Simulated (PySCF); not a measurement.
# Timings for C5H6BrF: ωB97X-D and PBE0

C5H6BrF has 13 atoms, and is taken here as neutral and with spin multiplicity 1. A TDDFT calculation at the PBE0/def2-SVPD level (212 basis functions) took 34 s in PySCF, on 1 thread of an Arm Neoverse V1.

Neighbour distances: C–Br 1.92 Å, C–F 1.35 Å, C–C 1.54 to 1.81 Å, C–H 1.09 Å. TDDFT calculations with polarisability, run with PySCF 2.14.0 (with in-house routines). Settings: def2-SVPD (212 functions); density fitting. Each one ran with 1 thread of an Arm Neoverse V1.

| Method | Lowest singlet excitation (eV) | HOMO–LUMO gap (eV) | Wall time | Notes |
| --- | --- | --- | --- | --- |
| PBE0 | 6.18 | 7.72 | 34 s | 6 singlets and 2 triplets |
| ωB97X-D | 6.30 | 11.29 | 35 s | 6 singlets |

No cost ratio is given, since the runs differ in settings.

Each time is the wall time of a single run on a shared host, where other jobs can slow it. The results hold for the settings shown, and need not be converged.
